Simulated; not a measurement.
What HF and r²SCAN cost for C3H4S

C3H4S (SMILES S=C1CC1) has 8 atoms, and is taken here as neutral and with spin multiplicity 1. A run at the r²SCAN-D4/def2-SVP level (80 basis functions) needed 2.0 s, on 2 threads of an Intel Xeon at 2.5 GHz (Skylake/Cascade Lake).

Neighbour distances: C–S 1.59 Å, C–C 1.46 to 1.52 Å, C–H 1.08 Å. Single points, run with an electronic-structure code. Hardware for each run: 2 threads of an Intel Xeon at 2.5 GHz (Skylake/Cascade Lake).

Method     Basis                    Energy (hartree)  Wall time  Notes
r²SCAN-D4  def2-SVP (80 functions)  −514.53697        2.0 s      no search from other starts
HF         STO-3G (28 functions)    −507.61729        0.27 s

No cost ratio is given, since the runs differ in settings.

The r²SCAN-D4/def2-SVP run was launched with:
    dft run input.yaml --threads 2 --pin off --max-ram 4350MiB --events-out events.jsonl --progress --plain --runs-dir runs

Times are wall-clock times, each measured once on a shared host, where other jobs can slow it. The times of the program are those of a development build of December 2026. Unless noted, its times include a search for a lower state from other starts. Results belong to these settings; their convergence is not shown here.
